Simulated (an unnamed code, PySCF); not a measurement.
# What LDA and CCSD(T) cost for C2H6GeSi

C2H6GeSi (SMILES [SiH3]C#[C][GeH3]) has 10 atoms, and is taken here as neutral and with spin multiplicity 1. A run at the CCSD(T)/def2-TZVPP level (236 basis functions) finished in 29 s in the unnamed code, on 4 threads of an AMD EPYC 9R45 (Zen 5).

Neighbour distances include: Ge–C 1.90 Å, Si–C 1.82 Å, C–C 1.21 Å, Ge–H 1.53 Å. Single points, run with the unnamed code. Each run used 4 threads of an AMD EPYC 9R45 (Zen 5).

| Method | Basis | Energy (hartree) | Correlation energy (hartree) | HOMO–LUMO gap (eV) | Dipole (D) | Wall time | Notes |
| --- | --- | --- | --- | --- | --- | --- | --- |
| LDA | def2-TZVPP (236 functions) | −2441.19513 | – | 5.51 | – | 0.45 s |  |
| revPBE-D4 | def2-TZVPP (236 functions) | −2446.06214 | – | 5.58 | – | 0.60 s |  |
| B97M-V | def2-TZVPP (236 functions) | −2445.83061 | – | 5.99 | – | 2.1 s |  |
| r²SCAN-D4 | def2-TZVPP (236 functions) | −2446.20102 | – | 6.00 | 0.57 | 1.4 s | also forces |
| HSE06 | def2-TZVPP (236 functions) | −2445.78557 | – | – | – | 1.0 s |  |
| LC-ωPBE | def2-TZVPP (236 functions) | −2445.85954 | – | 12.60 | – | 0.90 s |  |
| PBE0-D4 | def2-TZVPP (236 functions) | −2445.80293 | – | 7.64 | – | 0.90 s |  |
| PBE-QIDH | def2-TZVPP (236 functions) | −2445.37487 | – | – | – | 1.6 s | 16 frozen orbitals |
| MP2 | def2-QZVPP (453 functions) | −2444.54757 | −0.97732 | – | – | 6.0 s | 16 frozen orbitals |
| RPA@PBE | def2-TZVPP (236 functions) | −2444.61371 | −1.16289 | – | – | 1.4 s | 16 frozen orbitals |
| CCSD(T) | def2-TZVPP (236 functions) | −2444.27134 | −0.75534 | – | – | 29 s | 16 frozen orbitals |

On like hardware and at like settings, PBE-QIDH/def2-TZVPP took about 0.76 times as long as B97M-V/def2-TZVPP, RPA@PBE/def2-TZVPP about 0.64 times and CCSD(T)/def2-TZVPP about 14 times. A ratio under one can come from fewer iterations or a quieter host. No ratio to B97M-V/def2-TZVPP is drawn for LC-ωPBE/def2-TZVPP, PBE0-D4/def2-TZVPP or MP2/def2-QZVPP, because of different settings or a very short run.

Neighbour distances include: Ge–C 1.90 Å, Si–C 1.82 Å, C–C 1.21 Å, Ge–H 1.53 Å. Single points, computed with PySCF 2.14.0. Hardware for each run: 1 thread of an Intel Xeon at 2.5 GHz (Skylake/Cascade Lake).

| Method | Basis | Energy (hartree) | Correlation energy (hartree) | HOMO–LUMO gap (eV) | Dipole (D) | Notes |
| --- | --- | --- | --- | --- | --- | --- |
| SVWN5 | STO-3G (43 functions) | −2412.70376 | – | 6.69 | 0.45 | also forces |
| HF | def2-SVP (108 functions) | −2443.05951 | – | 13.93 | 0.51 | also forces |
| PBE0 | def2-SVP (108 functions) | −2445.34593 | – | 7.71 | 0.52 | also forces |
| B2PLYP | STO-3G (43 functions) | −2417.42344 | – | – | – | 16 frozen orbitals |
| MP2 | aug-cc-pVDZ (163 functions) | −2443.93861 | −0.49365 | – | – | 16 frozen orbitals; also forces |

The CCSD(T)/def2-TZVPP run was launched with `dft run in.yaml --threads 4 --pin off --events-out ev --progress --plain --max-ram 10444MiB`.

Each time is the wall time of a single run on a shared host, where other jobs can slow it. The unnamed code was a development build of December 2026, and later builds may differ in speed. Unless noted, its times include a search for a lower state from other starts. The results hold for the settings shown, and need not be converged.
